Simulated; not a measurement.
# GaSiH3OCl at 2 levels of theory: results, times and hardware

GaSiH3OCl has 7 atoms, and is taken here with a charge of +1 and with spin multiplicity 1. A run at the r²SCAN50-D3(BJ)/aug-cc-pVDZ level (140 basis functions) finished in 4.0 s, on 4 threads of an Intel Xeon Platinum 8375C (Ice Lake).

Neighbour distances: Ga–Cl 2.16 Å, Ga–O 1.78 Å, Si–O 1.64 Å, Si–H 1.49 Å. Single point with forces, computed with an electronic-structure code. Settings: aug-cc-pVDZ (140 functions). r²SCAN50-D3(BJ) took 4.0 s on 4 threads of an Intel Xeon Platinum 8375C (Ice Lake). Result: energy −2751.10577 hartree.

Another geometry was used too. Neighbour distances: Ga–Cl 2.42 Å, Ga–O 1.74 Å, Si–O 1.58 Å, Si–H 1.45 to 1.59 Å. The geometry need not be a minimum. Single point, computed with an electronic-structure code. Settings: def2-SVP (97 functions). BLYP-D3(BJ)-ATM took 1.1 s on 4 threads of an Intel Xeon Platinum 8375C (Ice Lake). Result: energy −2750.82236 hartree.

The r²SCAN50-D3(BJ)/aug-cc-pVDZ run was launched with `dft run in.yaml --threads 4 --pin off --events-out ev --progress --plain --max-ram 10444MiB`.

Each time is the wall time of a single run on a shared host, where other jobs can slow it. The program was a development build of December 2026, and later builds may differ in speed. Unless noted, its times include a search for a lower state from other starts. The results hold for the settings shown, and need not be converged.
